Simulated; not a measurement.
# What PBE and CCSDT(Q) cost for CHAlN

CHAlN has 4 atoms, and is taken here as neutral and with spin multiplicity 4, which need not be its ground state. A run at the CCSDT(Q)/cc-pVTZ level (108 basis functions) needed 2.5 min, on one NVIDIA H100 GPU and 2 threads of an AMD EPYC 7R13 (Zen 3). Every run below took under five minutes.

Neighbour distances: Al–N 1.82 Å, C–N 1.19 Å, Al–H 1.59 Å. Single points, computed with an electronic-structure code. Settings: unrestricted.

| Method | Basis | Energy (hartree) | Correlation energy (hartree) | Wall time | Hardware | Notes |
| --- | --- | --- | --- | --- | --- | --- |
| PBE | cc-pVTZ (108 functions) | −335.46425 | – | 17 s | 1 × NVIDIA H100 + 2 threads, AMD EPYC 7R13 (Zen 3) |  |
| r²SCAN | cc-pVTZ (108 functions) | −335.63905 | – | 11 s | 1 × NVIDIA H100 + 2 threads, AMD EPYC 7R13 (Zen 3) |  |
| HF | cc-pVTZ (108 functions) | −334.68824 | – | 7.5 s | 1 thread, AMD EPYC 7R13 (Zen 3) |  |
| B3LYP | cc-pVTZ (108 functions) | −335.72663 | – | 9.0 s | 1 × NVIDIA H100 + 2 threads, AMD EPYC 7R13 (Zen 3) |  |
| PBE0 | cc-pVTZ (108 functions) | −335.47935 | – | 6.0 s | 1 × NVIDIA H100 + 2 threads, AMD EPYC 7R13 (Zen 3) |  |
| ωB97M-V | cc-pVTZ (108 functions) | −335.64480 | – | 14 s | 1 × NVIDIA H100 + 2 threads, AMD EPYC 7R13 (Zen 3) |  |
| B2PLYP | cc-pVTZ (108 functions) | −335.51089 | – | 8.0 s | 1 × NVIDIA H100 + 2 threads, AMD EPYC 7R13 (Zen 3) | 7 frozen orbitals |
| MP2 | cc-pVDZ (51 functions) | −334.91761 | −0.26642 | 0.21 s | 1 thread, Arm Neoverse V1 | 7 frozen orbitals; no search from other starts; density fitting |
| RPA@PBE | cc-pVTZ (108 functions) | −335.27157 | −0.65902 | 11 s | 1 × NVIDIA H100 + 2 threads, AMD EPYC 7R13 (Zen 3) | 7 frozen orbitals |
| CCSD(T) | cc-pVTZ (108 functions) | −335.07354 | −0.38529 | 25 s | 1 × NVIDIA H100 + 2 threads, AMD EPYC 7R13 (Zen 3) | 7 frozen orbitals |
| CCSD(T) | def2-QZVPP (214 functions) | −335.10638 | −0.40604 | 2.2 min | 4 threads, Arm Neoverse V1 | 7 frozen orbitals |
| CCSDT(Q) | cc-pVTZ (108 functions) | −335.07847 | −0.39021 | 2.5 min | 1 × NVIDIA H100 + 2 threads, AMD EPYC 7R13 (Zen 3) | 7 frozen orbitals |

No ratio to PBE/cc-pVTZ is drawn for the higher levels, because of different hardware or settings or searches for a lower state. ⟨S²⟩ of the unrestricted determinant reaches 4.07, against 3.75 for a pure spin state. CCSDT(Q)/cc-pVTZ lies 4.93 millihartree below CCSD(T)/cc-pVTZ. The T1 diagnostic reaches 0.064, so coupled cluster is less dependable here than usual.

Another geometry was used too. Neighbour distances: Al–N 1.83 Å, C–N 1.24 Å, Al–H 1.57 Å. The geometry need not be a minimum. Single points, run with an electronic-structure code. Each run used 1 thread of an Arm Neoverse V1.

| Method | Basis | Energy (hartree) | Wall time | Notes |
| --- | --- | --- | --- | --- |
| PBE | cc-pVDZ (51 functions) | −335.42627 | 3.2 s | unrestricted |
| SC-NEVPT2(3,5) | STO-3G (20 functions) | −330.61053 | 0.96 s | frozen core; restricted open-shell; also forces |

No ratio is drawn from the two times, since the runs differ in settings.

The CCSDT(Q)/cc-pVTZ run was launched with `dft run in.yaml --threads 2 --pin off --events-out ev --progress --plain --max-ram 24576MiB --backend cuda --devices 0, --max-vram 18GiB`.

Each time is the wall time of a single run on a shared host, where other jobs can slow it. Other jobs may have used the GPU too. The times of the program are those of a development build of December 2026. Unless noted, its times include a search for a lower state from other starts. The results hold for the settings shown, and need not be converged.
